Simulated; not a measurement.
B2SiNH3 at 6 levels of theory: results, times and hardware

B2SiNH3 has 7 atoms, and is taken here as neutral and with spin multiplicity 1. A run at the CCSD(T)/def2-TZVPP level (177 basis functions) needed 29 s, on 2 threads of an Arm Neoverse V1. Every run below took under a minute.

Neighbour distances include: Si–N 1.56 Å, B–Si 2.01 Å, B–B 1.48 Å, N–H 1.00 Å. Single points, computed with an electronic-structure code. Settings: def2-TZVPP (177 functions). Each one ran with 2 threads of an Arm Neoverse V1.

Method     Energy (hartree)  Correlation energy (hartree)  HOMO–LUMO gap (eV)  Wall time  Notes
PBE-D4     −395.39978        –                             –                   1.9 s
r²SCAN-D4  −395.59695        –                             –                   3.3 s
B3LYP-D4   −395.72090        –                             –                   2.7 s
PBE0-D4    −395.42783        –                             4.05                2.5 s
ωB97M-V    −395.61746        –                             –                   8.5 s
CCSD(T)    −394.98711        −0.58448                      –                   29 s       8 frozen orbitals

With matching settings and hardware, r²SCAN-D4 took about 1.7 times as long as PBE-D4, ωB97M-V about 4.5 times and CCSD(T) about 15 times.

The CCSD(T) run was launched with:
    dft run in.yaml --threads 2 --pin off --events-out ev --progress --plain --max-ram 4352MiB

Each time is the wall time of a single run on a host shared with other jobs, which makes it rough. The program was a development build of December 2026, and later builds may differ in speed. Unless noted, its times include a search for a lower state from other starts. The results hold for the settings shown, and need not be converged.
